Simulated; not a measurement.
# The cost of calculations on Mo6MnSe8

The system is a crystal of composition Mo6MnSe8. A run at the r²SCAN level (15 atoms, 5×5×5 k mesh) took 16 min, on 1 thread of an Intel Xeon at 2.5 GHz (Skylake/Cascade Lake).

Cell: 15 atoms, space group R-3, edges of 6.694 Å, angles of 92.3°, 19.94 Å³ per atom. Single points with forces, stress, populations and field gradients, run with an electronic-structure code. Settings: a 5×5×5 k mesh; spin-polarised. Hardware for each run: 1 thread of an Intel Xeon at 2.5 GHz (Skylake/Cascade Lake).

| Method | Basis | Gap (eV) | Pressure (GPa) | Largest force (eV/Å) | Net moment (μB) | Wall time |
| --- | --- | --- | --- | --- | --- | --- |
| PBE | PAW, 420 eV | none | 0.4 | 0.899 | 4.32 | 6.4 min |
| r²SCAN | PAW, 500 eV | none | −0.8 | 1.216 | 4.38 | 16 min |

No ratio is drawn from the two times, since the runs differ in settings. The forces show that the atoms are well away from equilibrium.

The r²SCAN run was launched with `dft run input.yaml --threads 1 --pin off --max-ram 3072MiB --backend cpu --events-out ev --progress --plain --runs-dir out`.

Each time is the wall time of a single run on a shared host, where other jobs can slow it. The program was a development build of December 2026, and later builds may differ in speed. With spin, its times can include a search for a lower state. The results hold for the settings shown, and need not be converged.
